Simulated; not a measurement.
# How long does PBE0 take for CH3F3MoO2?

CH3F3MoO2 has 10 atoms, and is taken here with a charge of −1 and with spin multiplicity 2. A run at the PBE0/def2-SVPD level (193 basis functions) took 9.9 s, on 2 threads of an Arm Neoverse V1.

Neighbour distances: Mo–F 1.85 to 1.86 Å, Mo–O 1.65 to 1.83 Å, C–O 1.40 Å, C–H 1.09 to 1.10 Å. Single point with forces, run with an electronic-structure code. Settings: def2-SVP (130 functions); unrestricted; core potential. ωB97X took 8.5 s on 4 threads of an Intel Xeon 6975P-C (Granite Rapids). Result: energy −557.84198 hartree.

Another geometry was used too. Neighbour distances: Mo–F 1.85 to 1.86 Å, Mo–O 1.64 to 1.83 Å, C–O 1.40 Å, C–H 1.10 Å. Single point, run with an electronic-structure code. Settings: def2-SVPD (193 functions); unrestricted; no search from other starts; core potential. PBE0 took 9.9 s on 2 threads of an Arm Neoverse V1. Result: energy −557.50773 hartree.

The PBE0/def2-SVPD run was launched with `dft run input.yaml --threads 2 --pin off --max-ram 6090MiB --events-out events.jsonl --progress --plain --runs-dir runs`.

Times are wall-clock times, each measured once on a host shared with other jobs, which makes it rough. The times of the program are those of a development build of December 2026. Unless noted, its times include a search for a lower state from other starts. Results belong to these settings; their convergence is not shown here.
